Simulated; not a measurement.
Timings for Ga32As32H: r²SCAN and HSE06

The system is a supercell of composition Ga32As32H with a charge of +1 per cell. A run at the HSE06 level (65 atoms, 1×1×1 shifted k mesh) finished in 67 s, on one NVIDIA GB300 GPU and 8 threads of an Arm Neoverse V2.

Cell: 65 atoms, edges of 11.320 Å, angles of 90°, 22.32 Å³ per atom. Single points with forces, populations and analysis of states, run with an electronic-structure code. Settings: a 1×1×1 shifted k mesh; no spin polarisation; symmetry off. Each run used one NVIDIA GB300 GPU and 8 threads of an Arm Neoverse V2.

Method  Basis        Gap (eV)  Largest force (eV/Å)  Wall time
r²SCAN  PAW, 500 eV  1.62      0.315                 12 s
HSE06   PAW, 420 eV  –         0.369                 67 s

No cost ratio is given, since the runs differ in settings. At one k point in this cell, the results of HSE06 may be off.

Times are wall-clock times, each measured once on a host shared with other jobs, which makes it rough. Other jobs may have used the GPU too. The times of the program are those of a development build of December 2026. Gaps lie between the cell's highest filled and lowest empty level on the k mesh. Results belong to these settings; their convergence is not shown here.
